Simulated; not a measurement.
CaMgNi4 at 3 levels of theory: results, times and hardware

The system is a crystal of composition CaMgNi4. A run at the r²SCAN level (6 atoms, 10×10×10 k mesh) finished in 20 s, on 1 thread of an AMD EPYC 9R45 (Zen 5). Every run below took under a minute.

Cell: 6 atoms, space group F-43m, edges of 4.910 Å, angles of 60°, 13.95 Å³ per atom. Single points with forces and stress, run with an electronic-structure code.

Method  Basis        k mesh    Gap (eV)  Pressure (GPa)  Largest force (eV/Å)  Wall time  Hardware                         Notes
PBE     PAW, 420 eV  10×10×10  none      3.6             0.059                 8.1 s      1 thread, AMD EPYC 9R45 (Zen 5)  no spin polarisation; also populations
PBEsol  PAW, 420 eV  8×8×8     none      −2.0            0.051                 45 s       2 threads, Arm Neoverse V1       spin-polarised; also Bader charges, populations and fields on a grid
r²SCAN  PAW, 500 eV  10×10×10  none      −0.3            0.023                 20 s       1 thread, AMD EPYC 9R45 (Zen 5)  no spin polarisation; also fields on a grid

No ratio to PBE is drawn for r²SCAN, since the runs differ in settings.

The r²SCAN run was launched with:
    dft run input.yaml --threads 1 --pin off --max-ram 2560MiB --backend cpu --events-out ev --progress --plain --runs-dir out

Each time is the wall time of a single run on a shared host, where other jobs can slow it. The times of the program are those of a development build of December 2026. With spin, its times can include a search for a lower state. Results belong to these settings; their convergence is not shown here.
